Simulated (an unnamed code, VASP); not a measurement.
The cost of calculations on LaRh3Si2

The system is a crystal of composition LaRh3Si2. A relaxation at fixed volume at the r²SCAN level (12 atoms, 8×8×8 k mesh) finished in 3.8 min in the unnamed code, on 4 threads of an Arm Neoverse V2.

Starting cell: 12 atoms, space group Imma, edges of 6.720 Å, angles of 115.1°, 85.9° and 130.4°, 16.68 Å³ per atom. Relaxation at fixed volume, computed with the unnamed code. Settings: plane waves to 500 eV with PAW; an 8×8×8 k mesh; no spin polarisation. r²SCAN took 3.8 min on 4 threads of an Arm Neoverse V2. Result: no gap.

Another cell: 12 atoms, space group Imma, edges of 6.640 Å, angles of 115.1°, 86° and 130.3°, 16.12 Å³ per atom. Single point with forces, stress and fields on a grid, run with VASP 6.6.1. Settings: plane waves to 500 eV with PAW (La, Rh_pv, Si); an 8×8×8 k mesh; no spin polarisation; PBEsol. Result: no gap, pressure 0.1 GPa, largest force 0.005 eV/Å.

The r²SCAN run was launched with:
    dft run input.yaml --threads 4 --pin off --max-ram 10240MiB --backend cpu --events-out ev --progress --plain --runs-dir out

Each time is the wall time of a single run on a host shared with other jobs, which makes it rough. The unnamed code was a development build of December 2026, and later builds may differ in speed. The results hold for the settings shown, and need not be converged.
